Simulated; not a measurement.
# The cost of calculations on C5H5N3

C5H5N3 (SMILES Cc1nc[nH]c1C#N) has 13 atoms, and is taken here as neutral and with spin multiplicity 1. A run at the CCSD(T)/def2-SVP level (137 basis functions) finished in 24 s, on 4 threads of an Arm Neoverse V2.

Neighbour distances: C–N 1.16 to 1.38 Å, C–C 1.39 to 1.49 Å, N–H 1.01 Å, C–H 1.09 to 1.10 Å. Single points, computed with an electronic-structure code. Each one ran with 4 threads of an Arm Neoverse V2.
- PBE0 (def2-SVPD, 200 functions; also forces): 4.2 s; energy −357.13003 hartree, HOMO–LUMO gap 6.06 eV, dipole 3.33 D
- MP2 (def2-TZVPP, 318 functions; 8 frozen orbitals): 7.5 s; energy −357.09641 hartree, correlation energy −1.37621 hartree
- CCSD(T) (def2-SVP, 137 functions; 8 frozen orbitals): 24 s; energy −356.53171 hartree, correlation energy −1.21243 hartree

No ratio to PBE0/def2-SVPD is drawn for MP2/def2-TZVPP or CCSD(T)/def2-SVP, since the runs differ in settings.

Another geometry was used too. Neighbour distances: C–N 1.15 to 1.38 Å, C–C 1.39 to 1.48 Å, N–H 1.01 Å, C–H 1.07 to 1.09 Å. Single point, run with an electronic-structure code. Settings: def2-SVP (137 functions); no search from other starts. r²SCAN-D4 took 1.6 s on 4 threads of an Arm Neoverse V2. Result: energy −357.31898 hartree.

The CCSD(T)/def2-SVP run was launched with `dft run input.yaml --threads 4 --pin off --max-ram 7830MiB --events-out events.jsonl --progress --plain --runs-dir runs`.

Each time is the wall time of a single run on a host shared with other jobs, which makes it rough. The times of the program are those of a development build of December 2026. Unless noted, its times include a search for a lower state from other starts. Results belong to these settings; their convergence is not shown here.
